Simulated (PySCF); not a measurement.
# C3H5BO3 at 2 levels of theory: results, times and hardware

C3H5BO3 (SMILES O=CC=CB(O)O) has 12 atoms, and is taken here as neutral and with spin multiplicity 1. A TDDFT calculation at the CAM-B3LYP/def2-SVPD level (189 basis functions) finished in 41 s in PySCF, on 1 thread of an Arm Neoverse N1. Every run below took under a minute.

Neighbour distances include: C–O 1.21 Å, B–O 1.34 to 1.35 Å, C–C 1.34 to 1.46 Å, B–C 1.60 Å. TDDFT calculation with polarisability, run with PySCF 2.14.0 (with in-house routines). Settings: def2-SVPD (189 functions); density fitting; continuum solvent, dichloromethane. CAM-B3LYP (6 singlets) took 41 s on 1 thread of an Arm Neoverse N1. Result: lowest singlet excitation 3.69 eV, HOMO–LUMO gap 7.99 eV.

The geometry is the same as above. NMR calculation with field gradients, computed with PySCF 2.14.0 (with in-house routines). Settings: pcSseg-1 (144 functions); density fitting; continuum solvent, dichloromethane. KT3 took 20 s on 1 thread of an Arm Neoverse N1. Result: mean C shielding 27.5 ppm, mean H shielding 24.25 ppm, HOMO–LUMO gap 3.08 eV.

Each time is the wall time of a single run on a host shared with other jobs, which makes it rough. The results hold for the settings shown, and need not be converged.
